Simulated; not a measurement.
# What HF and r²SCAN cost for CHNaSiTe

CHNaSiTe (SMILES [TeH][C]1=[Si+][Na-]1) has 5 atoms, and is taken here as neutral and with spin multiplicity 1. A run at the r²SCAN-D4/def2-SVP level (78 basis functions) took 2.9 s, on 1 thread of an Arm Neoverse V1. Every run below took under ten seconds.

Neighbour distances include: C–Te 2.10 Å, Na–Si 2.74 Å, Si–C 1.72 Å, Na–C 2.36 Å. Single points, computed with an electronic-structure code. Hardware for each run: 1 thread of an Arm Neoverse V1.

| Method | Basis | Energy (hartree) | Wall time | Notes |
| --- | --- | --- | --- | --- |
| r²SCAN-D4 | def2-SVP (78 functions) | −758.27394 | 2.9 s | no search from other starts; core potential |
| HF | STO-3G (51 functions) | −7030.40047 | 0.66 s |  |

No cost ratio is given, since the runs differ in settings.

The r²SCAN-D4/def2-SVP run was launched with `dft run input.yaml --threads 1 --pin off --max-ram 2610MiB --events-out events.jsonl --progress --plain --runs-dir runs`.

Each time is the wall time of a single run on a shared host, where other jobs can slow it. The times of the program are those of a development build of December 2026. Unless noted, its times include a search for a lower state from other starts. Results belong to these settings; their convergence is not shown here.
